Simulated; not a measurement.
# The cost of calculations on SnI2Cl2

SnI2Cl2 has 5 atoms, and is taken here as neutral and with spin multiplicity 3, which need not be its ground state. A run at the CCSD(T)/def2-SVP level (114 basis functions) took 1.8 min, on 2 threads of an Arm Neoverse V2.

Neighbour distances: I–I 3.29 Å, Sn–I 2.87 to 3.10 Å, Sn–Cl 2.38 Å. Single points, run with an electronic-structure code. Settings: unrestricted; core potential. Hardware for each run: 2 threads of an Arm Neoverse V2.
- MP2 (def2-TZVPP, 234 functions; 22 frozen orbitals): 35 s; energy −1727.47645 hartree, correlation energy −1.66250 hartree
- CCSD(T) (def2-SVP, 114 functions; 22 frozen orbitals): 1.8 min; energy −1726.11374 hartree, correlation energy −0.64470 hartree

No cost ratio is given, since the runs differ in settings.

The CCSD(T)/def2-SVP run was launched with `dft run input.yaml --threads 2 --pin off --max-ram 5220MiB --events-out events.jsonl --progress --plain --runs-dir runs`.

Each time is the wall time of a single run on a shared host, where other jobs can slow it. The program was a development build of December 2026, and later builds may differ in speed. Unless noted, its times include a search for a lower state from other starts. Results belong to these settings; their convergence is not shown here.
